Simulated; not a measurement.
TaNiGe at 3 levels of theory: results, times and hardware

The system is a crystal of composition TaNiGe. A run at the r²SCAN level (12 atoms, 6×10×6 k mesh) finished in 94 s, on 4 threads of an Intel Xeon 6975P-C (Granite Rapids). Every run below took under five minutes.

Cell: 12 atoms, space group Pnma, edges of 6.301, 3.778 and 7.222 Å, angles of 90°, 14.33 Å³ per atom. Single points with forces, stress, bands on a path, DOS, populations and fields on a grid, computed with an electronic-structure code. Settings: a 6×10×6 k mesh; no spin polarisation. Hardware for each run: 4 threads of an Intel Xeon 6975P-C (Granite Rapids).

Method  Basis        Gap (eV)  Pressure (GPa)  Largest force (eV/Å)  Wall time
PBE     PAW, 420 eV  none      0.0             0.004                 68 s
PBEsol  PAW, 420 eV  none      −7.2            0.026                 60 s
r²SCAN  PAW, 500 eV  none      −5.1            0.053                 94 s

No ratio to PBE is drawn for r²SCAN, since the runs differ in settings.

The r²SCAN run was launched with:
    dft run input.yaml --threads 4 --pin off --max-ram 8192MiB --backend cpu --events-out ev --progress --plain --runs-dir out

Each time is the wall time of a single run on a shared host, where other jobs can slow it. The times of the program are those of a development build of December 2026. The results hold for the settings shown, and need not be converged.
